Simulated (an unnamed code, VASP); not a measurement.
# NaCdBr3 at 4 levels of theory: results, times and hardware

The system is a crystal of composition NaCdBr3. A run at the HSE06 level (5 atoms, 2×2×2 k mesh) needed 3.2 min in VASP, with 1 MPI rank on an Intel Xeon.

Cell: 5 atoms, space group Pm-3m, edges of 5.464 Å, angles of 90°, 32.63 Å³ per atom. Single points, run with VASP 6.6.1. Settings: no spin polarisation.
- PBE (plane waves to 500 eV with PAW (Br, Cd, Na_pv); 4×4×4 mesh; also fields on a grid): 32 s with 1 MPI rank on an Intel Xeon; gap 0.84 eV, pressure 0.9 GPa
- r²SCAN (plane waves to 520 eV with PAW (Br, Cd, Na_pv); 6×6×6 mesh): 13 min with 1 MPI rank on an AMD EPYC 7571; gap 1.49 eV, pressure 0.2 GPa
- HSE06 (plane waves to 400 eV with PAW (Br, Cd, Na_pv); 2×2×2 mesh): 3.2 min with 1 MPI rank on an Intel Xeon; gap 1.97 eV, pressure 0.2 GPa

No ratio to PBE is drawn for r²SCAN or HSE06, since the runs differ in hardware or settings. The times of r²SCAN and HSE06 include a first step with PBE, which took 3.1 min and 10 s.

Starting cell: 5 atoms, space group Pm-3m, edges of 5.412 Å, angles of 90°, 31.70 Å³ per atom. Relaxation of cell and atoms, computed with the unnamed code. Settings: plane waves to 500 eV with PAW; a 4×4×4 k mesh; no spin polarisation; r²SCAN+rVV10. Result: relaxed volume 32.01 Å³/atom, gap 1.51 eV.

Each step of the HSE06 run was launched with `mpirun -np 1 vasp_std > vasp.out`.

Times are wall-clock times, each measured once on a shared host, where other jobs can slow it. Gaps are read on the k mesh, which can miss the band edges. Results belong to these settings; their convergence is not shown here.
